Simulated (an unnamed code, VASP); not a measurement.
# HfO2 at 12 levels of theory: results, times and hardware

The system is a crystal of composition HfO2. A run at the G₀W₀+BSE@PBE level (3 atoms, 6×6×6 k mesh) took 11 min in VASP, with 4 MPI ranks on an Intel Xeon Platinum 8488C (Sapphire Rapids).

Cell: 3 atoms, space group Fm-3m, edges of 3.617 Å, angles of 60°, 11.15 Å³ per atom. Single points, run with VASP 6.6.1. Settings: no spin polarisation.

| Method | Basis | k mesh | Gap (eV) | Lowest direct exciton (eV) | Pressure (GPa) | Wall time | Hardware | Notes |
| --- | --- | --- | --- | --- | --- | --- | --- | --- |
| PBE | PAW (Hf_pv, O), 520 eV | 4×4×4 | 3.73 | – | −6.0 | 12 s | 1 MPI rank, Intel Xeon Platinum 8259CL (Cascade Lake) |  |
| r²SCAN | PAW (Hf_pv, O), 660 eV | 4×4×4 | 4.22 | – | −12.4 | 44 s | 1 MPI rank, Intel Xeon (Emerald Rapids) |  |
| HF | PAW (Hf_pv, O), 520 eV | 4×4×4 | 13.68 | – | −11.6 | 32 min | 1 MPI rank, Intel Xeon Platinum 8259CL (Cascade Lake) |  |
| HSE06 | PAW (Hf_pv, O), 520 eV | 4×4×4 | 5.26 | – | −13.3 | 11 min | 1 MPI rank, AMD EPYC 7R13 (Zen 3) | also fields on a grid |
| PBE0 | PAW (Hf_pv, O), 520 eV | 4×4×4 | 6.04 | – | −13.4 | 22 min | 1 MPI rank, Intel Xeon Platinum 8259CL (Cascade Lake) |  |
| PBE0 | PAW (Hf_pv, O), 520 eV | 5×5×5 | 6.36 | – | −13.3 | 30 min | 1 MPI rank, Intel Xeon Platinum 8488C (Sapphire Rapids) |  |
| r²SCAN50 | PAW (Hf_pv, O), 520 eV | 4×4×4 | 8.59 | – | −20.9 | 30 min | 1 MPI rank, Intel Xeon Platinum 8259CL (Cascade Lake) |  |
| G₀W₀@PBE | PAW (Hf_sv_GW, O_GW), 450 eV | 4×4×4 | 5.00 | – | – | 67 s | 4 MPI ranks, Intel Xeon Platinum 8259CL (Cascade Lake) | 140 bands; screening to 200 eV; PRECFOCK = Fast |
| QSGW₀@PBE | PAW (Hf_sv_GW, O_GW), 500 eV | 3×3×3 | 6.49 | – | – | 4.4 min | 4 MPI ranks, Intel Xeon Platinum 8275CL (Skylake/Cascade Lake) | 224 bands; screening to 200 eV; 4 iterations; PRECFOCK = Fast |
| evGW₀@PBE | PAW (Hf_sv_GW, O_GW), 500 eV | 3×3×3 | 6.28 | – | – | 2.0 min | 4 MPI ranks, Intel Xeon Platinum 8275CL (Skylake/Cascade Lake) | 224 bands; screening to 200 eV; 4 iterations; PRECFOCK = Fast |
| G₀W₀+BSE@PBE | PAW (Hf_sv_GW, O_GW), 420 eV | 6×6×6 | 4.96 | 4.51 | – | 11 min | 4 MPI ranks, Intel Xeon Platinum 8488C (Sapphire Rapids) | 162 bands; screening to 160 eV; BSE over 6 filled and 8 empty bands; PRECFOCK = Fast in GW |

At the same numerical settings on the same kind of machine, PBE0 (4×4×4 mesh) took about 0.68 times as long as HF. A ratio under one can come from fewer iterations or a quieter host. No ratio to HF is drawn for some of the others, since the runs differ in hardware and settings. From PBE to HSE06 the gap goes from 3.73 to 5.26 eV. The 5.00 eV of G₀W₀@PBE is a quasiparticle gap; its starting point has 3.72 eV. The exciton of G₀W₀+BSE@PBE is to be compared with that run's direct quasiparticle gap of 4.96 eV. The times of r²SCAN, HF, HSE06, PBE0 (4×4×4 mesh), PBE0 (5×5×5 mesh) and r²SCAN50 include a first step with PBE, which took 8.7 s, 15 s, 6.3 s, 14 s, 9.8 s and 15 s. Of the 11 min for G₀W₀+BSE@PBE, the GW step itself took 4.1 min and the BSE step took 7.1 min.

The starting cell is the same as above. Relaxations of cell and atoms, run with the unnamed code. Settings: no spin polarisation.

| Method | Basis | k mesh | Relaxed volume (Å³/atom) | Gap (eV) | Hardware | Notes |
| --- | --- | --- | --- | --- | --- | --- |
| PBE | PAW, 600 eV | 8×8×8 | 11.04 | 3.75 | 6 threads, Intel Xeon 6975P-C (Granite Rapids) | also fields on a grid |
| r²SCAN | PAW, 600 eV | 8×8×8 | 10.79 | 4.30 | 6 threads, Intel Xeon 6975P-C (Granite Rapids) | also fields on a grid |
| HSE06 | PAW, 420 eV | 6×6×6 | 10.77 | 5.41 | 1 × NVIDIA H100 + 2 threads, AMD EPYC 7R13 (Zen 3) |  |

No ratio to PBE is drawn for r²SCAN or HSE06, because of different hardware or settings or possibly different numbers of steps. The cell relaxes to 10.79 Å³ per atom with r²SCAN, against 11.04 with PBE.

Another cell: 3 atoms, space group Fm-3m, edges of 3.577 Å, angles of 60°, 10.79 Å³ per atom. Single points, run with the unnamed code.

| Method | Basis | k mesh | Gap (eV) | Pressure (GPa) | Hardware | Notes |
| --- | --- | --- | --- | --- | --- | --- |
| PBEsol | PAW, 420 eV | 6×6×6 | 3.67 | −2.2 | 4 threads, Arm Neoverse V1 | no spin polarisation; also forces and stress |
| r²SCAN+SOC | fully relativistic PAW, 500 eV | 8×8×8 | 4.31 | −0.2 | 1 × NVIDIA H100 + 2 threads, AMD EPYC 7R13 (Zen 3) | noncollinear spin; also forces, stress and bands on a path |
| G₀W₀@PBE | PAW, 420 eV | 6×6×6 | 5.30 | – | 1 × NVIDIA H100 + 4 threads, AMD EPYC 7R13 (Zen 3) | 440 empty bands; screening to 300 eV; contour deformation; no spin polarisation |

No ratio to PBEsol is drawn for r²SCAN+SOC or G₀W₀@PBE, since the runs differ in hardware and settings. The 5.30 eV of G₀W₀@PBE is a quasiparticle gap; its starting point has 3.80 eV.

Each step of the G₀W₀+BSE@PBE run was launched with `mpirun -np 4 vasp_std > vasp.out`.

Times are wall-clock times, each measured once on a host shared with other jobs, which makes it rough. Gaps are read on the k mesh, which can miss the band edges. The 3×3×3 mesh is coarse, and a denser one would cost more. The results hold for the settings shown, and need not be converged.
